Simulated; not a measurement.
# CH2BGa: results and run times by method

CH2BGa has 5 atoms, and is taken here as neutral and with spin multiplicity 1. A run at the r²SCAN-D4/def2-SVP level (70 basis functions) finished in 0.97 s, on 2 threads of an Arm Neoverse V1. Every run below took under ten seconds.

Neighbour distances: Ga–C 2.01 Å, B–C 1.32 Å. No bond of normal length joins CBGa, H and H, which come within 0.81 Å. Single points, run with an electronic-structure code. Hardware for each run: 2 threads of an Arm Neoverse V1.
- r²SCAN-D4 (def2-SVP, 70 functions; no search from other starts): 0.97 s; energy −1988.39144 hartree
- HF (STO-3G, 30 functions): 0.52 s; energy −1963.39110 hartree

No ratio is drawn from the two times, since the runs differ in settings.

The r²SCAN-D4/def2-SVP run was launched with `dft run input.yaml --threads 2 --pin off --max-ram 4350MiB --events-out events.jsonl --progress --plain --runs-dir runs`.

Times are wall-clock times, each measured once on a host shared with other jobs, which makes it rough. The program was a development build of December 2026, and later builds may differ in speed. Unless noted, its times include a search for a lower state from other starts. The results hold for the settings shown, and need not be converged.
